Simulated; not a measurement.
# How long does CCSD(T) take for W2O4?

W2O4 has 6 atoms, and is taken here as neutral and with spin multiplicity 5, which need not be its ground state. A run at the CCSD(T)/def2-SVP level (120 basis functions) took 2.0 min, on 4 threads of an Arm Neoverse V2, building on an earlier run.

Neighbour distances: W–W 3.82 Å, W–O 1.71 to 1.96 Å. Single points, run with an electronic-structure code. Settings: unrestricted; no search from other starts; core potential; started from an earlier run. Each run used 4 threads of an Arm Neoverse V2.

| Method | Basis | Energy (hartree) | Correlation energy (hartree) | Wall time | Notes |
| --- | --- | --- | --- | --- | --- |
| BLYP-D4 | def2-TZVP (204 functions) | −435.35863 | – | 3.3 s |  |
| PBE-D4 | def2-TZVP (204 functions) | −435.17589 | – | 3.3 s |  |
| r²SCAN-D4 | def2-TZVP (204 functions) | −435.31867 | – | 9.0 s |  |
| B3LYP-D4 | def2-TZVP (204 functions) | −435.41494 | – | 5.5 s |  |
| PBE0-D4 | def2-TZVP (204 functions) | −435.02427 | – | 6.0 s |  |
| MP2 | def2-TZVP (204 functions) | −434.18235 | −1.66699 | 5.5 s | 4 frozen orbitals |
| CCSD(T) | def2-SVP (120 functions) | −433.45212 | −1.36368 | 2.0 min | 4 frozen orbitals |

No ratio to PBE-D4/def2-TZVP is drawn for the higher levels, because of different settings or a start from an earlier run. ⟨S²⟩ of the unrestricted determinant reaches 6.35, against 6.00 for a pure spin state.

The CCSD(T)/def2-SVP run was launched with `dft run in.yaml --threads 4 --pin off --events-out ev --progress --plain --max-ram 4787MiB`.

Times are wall-clock times, each measured once on a host shared with other jobs, which makes it rough. The times of the program are those of a development build of December 2026. Results belong to these settings; their convergence is not shown here.
